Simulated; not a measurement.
# How long does CCSD(T) take for Na4Li4?

Na4Li4 has 8 atoms, and is taken here with a charge of +1 and with spin multiplicity 2. A run at the CCSD(T)/def2-SVP level (96 basis functions) needed 22 s, on 4 threads of an Intel Xeon 6975P-C (Granite Rapids), building on an earlier run. Every run below took under a minute.

Neighbour distances: Na–Na 3.82 Å, Na–Li 3.25 to 3.56 Å, Li–Li 2.96 to 3.08 Å. Single points, computed with an electronic-structure code. Settings: unrestricted; no search from other starts; started from an earlier run. Each run used 4 threads of an Intel Xeon 6975P-C (Granite Rapids).

| Method | Basis | Energy (hartree) | Correlation energy (hartree) | Wall time | Notes |
| --- | --- | --- | --- | --- | --- |
| LDA | def2-TZVP (184 functions) | −675.19960 | – | 1.1 s |  |
| PBE | def2-TZVP (184 functions) | −678.58061 | – | 2.6 s | also forces |
| r²SCAN | def2-TZVP (184 functions) | −678.97872 | – | 12 s |  |
| HF | def2-TZVP (184 functions) | −677.09977 | – | 6.5 s |  |
| PBE0 | def2-TZVP (184 functions) | −678.65302 | – | 4.4 s |  |
| PBE-QIDH | def2-TZVP (184 functions) | −678.50619 | – | 6.0 s | 4 frozen orbitals |
| MP2 | def2-TZVP (184 functions) | −677.95382 | −0.85401 | 6.5 s | 4 frozen orbitals |
| CCSD(T) | def2-SVP (96 functions) | −676.96637 | −0.12787 | 22 s | 4 frozen orbitals |

No ratio to PBE/def2-TZVP is drawn for the higher levels, since the runs differ in settings. ⟨S²⟩ of the unrestricted determinant reaches 1.14, against 0.75 for a pure spin state.

The CCSD(T)/def2-SVP run was launched with `dft run in.yaml --threads 4 --pin off --events-out ev --progress --plain --max-ram 4787MiB`.

Each time is the wall time of a single run on a host shared with other jobs, which makes it rough. The times of the program are those of a development build of December 2026. The results hold for the settings shown, and need not be converged.
